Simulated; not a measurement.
# Timings for CHFMgSi: HF and r²SCAN

CHFMgSi has 5 atoms, and is taken here as neutral and with spin multiplicity 1. A run at the r²SCAN-D4/def2-SVP level (69 basis functions) finished in 2.0 s, on 1 thread of an Arm Neoverse V1. Every run below took under ten seconds.

Neighbour distances include: Mg–Si 2.47 Å, Mg–F 2.21 Å, Si–C 1.78 Å, C–F 1.47 Å. Single points, run with an electronic-structure code. Each one ran with 1 thread of an Arm Neoverse V1.

| Method | Basis | Energy (hartree) | Wall time | Notes |
| --- | --- | --- | --- | --- |
| r²SCAN-D4 | def2-SVP (69 functions) | −627.63999 | 2.0 s | no search from other starts |
| HF | STO-3G (29 functions) | −618.56713 | 0.16 s |  |

No ratio is drawn from the two times, since the runs differ in settings.

The r²SCAN-D4/def2-SVP run was launched with `dft run input.yaml --threads 1 --pin off --max-ram 2610MiB --events-out events.jsonl --progress --plain --runs-dir runs`.

Times are wall-clock times, each measured once on a host shared with other jobs, which makes it rough. The program was a development build of December 2026, and later builds may differ in speed. Unless noted, its times include a search for a lower state from other starts. Results belong to these settings; their convergence is not shown here.
